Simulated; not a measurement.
# CuGa15P16: results and run times by method

The system is a supercell of composition CuGa15P16 with a charge of −1 per cell. A run at the HSE06 level (32 atoms, 1×1×1 shifted k mesh) took 2.9 min, on 8 threads of an Intel Xeon Platinum 8259CL (Cascade Lake), building on an earlier run. Every run below took under five minutes.

Cell: 32 atoms, edges of 9.442 Å, angles of 109.5°, 20.25 Å³ per atom. Single points with forces, computed with an electronic-structure code. Settings: a 1×1×1 shifted k mesh; spin-polarised; total moment held. Each one ran with 8 threads of an Intel Xeon Platinum 8259CL (Cascade Lake).

| Method | Basis | Gap (eV) | Largest force (eV/Å) | Net moment (μB) | Wall time | Notes |
| --- | --- | --- | --- | --- | --- | --- |
| PBE | PAW (an earlier set), 550 eV | 0.14 | 0.036 | 1.00 | 19 s |  |
| r²SCAN | PAW (an earlier set), 500 eV | 0.25 | 0.112 | 1.00 | 30 s |  |
| HSE06 | PAW (an earlier set), 420 eV | – | 0.232 | – | 2.9 min | started from an earlier run; also populations, field gradients and analysis of states |

No ratio to PBE is drawn for r²SCAN or HSE06, since the runs differ in settings. At one k point in this cell, the results of HSE06 may be off.

The HSE06 run was launched with `dft run input.yaml --threads 8 --pin off --max-ram 19783MiB --backend cpu --events-out ev --progress --plain --runs-dir out`.

Times are wall-clock times, each measured once on a host shared with other jobs, which makes it rough. The times of the program are those of a development build of December 2026. With spin, its times can include a search for a lower state. Gaps lie between the cell's highest filled and lowest empty level on the k mesh. The 1×1×1 mesh is coarse, and a denser one would cost more. The results hold for the settings shown, and need not be converged.
